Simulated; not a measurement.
How long does PBE0 take for K3H4?

K3H4 has 7 atoms, and is taken here with a charge of −1 and with spin multiplicity 3, which need not be its ground state. A run at the PBE0-D4/def2-TZVPD level (144 basis functions) took 14 s, on 4 threads of an Arm Neoverse V1.

Neighbour distances: K–K 3.65 Å, K–H 2.61 to 2.65 Å. Single points, run with an electronic-structure code. Settings: def2-TZVPD (144 functions); unrestricted; no search from other starts. Each run used 4 threads of an Arm Neoverse V1.

Method     Energy (hartree)  Wall time  Notes
PBE-D4     −1801.38607       7.0 s      started from an earlier run
r²SCAN-D4  −1801.92438       14 s       started from an earlier run
PBE0-D4    −1801.51395       14 s

No ratio to PBE-D4 is drawn for r²SCAN-D4 or PBE0-D4, because of different settings or a start from an earlier run. The highest filled level lies above zero in at least one run, where the extra charge is then held only by the finite basis.

The PBE0-D4 run was launched with:
    dft run in.yaml --threads 4 --pin off --events-out ev --progress --plain --max-ram 3916MiB

Each time is the wall time of a single run on a shared host, where other jobs can slow it. The times of the program are those of a development build of December 2026. The results hold for the settings shown, and need not be converged.
